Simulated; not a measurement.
# Timings for Si2NH4O: HF and r²SCAN

Si2NH4O (SMILES O=[SiH][N][SiH3]) has 8 atoms, and is taken here as neutral and with spin multiplicity 2. A run at the r²SCAN-D4/def2-SVP level (84 basis functions) finished in 2.4 s, on 2 threads of an Arm Neoverse V1. Every run below took under ten seconds.

Neighbour distances: Si–O 1.51 Å, Si–N 1.68 to 1.69 Å, Si–H 1.45 to 1.47 Å. Single points, run with an electronic-structure code. Settings: unrestricted. Each one ran with 2 threads of an Arm Neoverse V1.
- r²SCAN-D4 (def2-SVP, 84 functions; no search from other starts): 2.4 s; energy −710.92449 hartree
- HF (STO-3G, 32 functions): 0.74 s; energy −701.04296 hartree

No ratio is drawn from the two times, since the runs differ in settings. ⟨S²⟩ of the unrestricted determinant reaches 1.21, against 0.75 for a pure spin state.

The r²SCAN-D4/def2-SVP run was launched with `dft run input.yaml --threads 2 --pin off --max-ram 4350MiB --events-out events.jsonl --progress --plain --runs-dir runs`.

Times are wall-clock times, each measured once on a host shared with other jobs, which makes it rough. The program was a development build of December 2026, and later builds may differ in speed. Unless noted, its times include a search for a lower state from other starts. Results belong to these settings; their convergence is not shown here.
